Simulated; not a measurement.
# The cost of calculations on SiH3SO

SiH3SO has 6 atoms, and is taken here as neutral and with spin multiplicity 2. A run at the CCSD(T)/def2-TZVPP level (157 basis functions) needed 55 s, on 2 threads of an Arm Neoverse V2. Every run below took under a minute.

Neighbour distances: Si–S 2.22 Å, S–O 1.49 Å, S–H 1.38 Å, Si–H 1.49 Å. Single points, run with an electronic-structure code. Settings: def2-TZVPP (157 functions); unrestricted. Each one ran with 2 threads of an Arm Neoverse V2.
- PBE-D4: 2.4 s; energy −764.28929 hartree
- r²SCAN-D4: 4.2 s; energy −764.59112 hartree
- B3LYP-D4: 2.8 s; energy −764.72374 hartree
- PBE0-D4: 2.9 s; energy −764.33833 hartree
- ωB97M-V: 9.5 s; energy −764.59768 hartree
- CCSD(T) (11 frozen orbitals): 55 s; energy −763.61754 hartree, correlation energy −0.58494 hartree

No ratio to PBE-D4 is drawn for the higher levels, because of different settings or searches for a lower state.

The CCSD(T) run was launched with `dft run in.yaml --threads 2 --pin off --events-out ev --progress --plain --max-ram 4352MiB`.

Each time is the wall time of a single run on a host shared with other jobs, which makes it rough. The program was a development build of December 2026, and later builds may differ in speed. Unless noted, its times include a search for a lower state from other starts. The results hold for the settings shown, and need not be converged.
